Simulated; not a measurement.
# AlBSiH5OF at 11 levels of theory: results, times and hardware

AlBSiH5OF (SMILES OB[SiH](F)[AlH2]) has 10 atoms, and is taken here as neutral and with spin multiplicity 1. A run at the CCSD(T)/def2-TZVPP level (247 basis functions) needed 1.8 min, on 4 threads of a virtual AMD Turin.

Neighbour distances include: Al–Si 2.47 Å, Si–F 1.62 Å, B–Si 2.03 Å, B–O 1.35 Å. Single points, computed with an electronic-structure code. Each one ran with 4 threads of a virtual AMD Turin.

| Method | Basis | Energy (hartree) | Correlation energy (hartree) | HOMO–LUMO gap (eV) | Dipole (D) | Wall time | Notes |
| --- | --- | --- | --- | --- | --- | --- | --- |
| BLYP-D4 | def2-TZVPP (247 functions) | −734.99999 | – | 3.11 | – | 2.6 s |  |
| revPBE-D4 | def2-TZVPP (247 functions) | −734.85620 | – | 3.15 | – | 3.0 s |  |
| B97M-V | def2-TZVPP (247 functions) | −734.84487 | – | 3.44 | – | 8.6 s |  |
| r²SCAN-D4 | def2-TZVPP (247 functions) | −734.86915 | – | 3.55 | 2.54 | 4.7 s | also forces |
| HSE06-D4 | def2-TZVPP (247 functions) | −734.55112 | – | 4.19 | – | 4.3 s |  |
| PBE0-D4 | def2-TZVPP (247 functions) | −734.57368 | – | 4.95 | – | 3.7 s |  |
| r²SCAN0-D4 | def2-TZVPP (247 functions) | −734.83550 | – | 5.22 | – | 5.5 s |  |
| PBE-QIDH | def2-TZVPP (247 functions) | −734.36713 | – | – | – | 6.5 s | 13 frozen orbitals |
| MP2 | def2-QZVPP (461 functions) | −733.80692 | −0.84772 | – | – | 26 s | 13 frozen orbitals |
| RPA@PBE | def2-TZVPP (247 functions) | −734.18037 | −1.31511 | – | – | 6.5 s | 13 frozen orbitals |
| CCSD(T) | def2-TZVPP (247 functions) | −733.78786 | −0.85447 | – | – | 1.8 min | 13 frozen orbitals |

At the same numerical settings on the same kind of machine, PBE-QIDH/def2-TZVPP took about 2.5 times as long as BLYP-D4/def2-TZVPP, RPA@PBE/def2-TZVPP about 2.5 times and CCSD(T)/def2-TZVPP about 41 times. No ratio to BLYP-D4/def2-TZVPP is drawn for r²SCAN-D4/def2-TZVPP or MP2/def2-QZVPP, since the runs differ in settings.

Each time is the wall time of a single run on a host shared with other jobs, which makes it rough. The times of the program are those of a development build of December 2026. Unless noted, its times include a search for a lower state from other starts. Results belong to these settings; their convergence is not shown here.
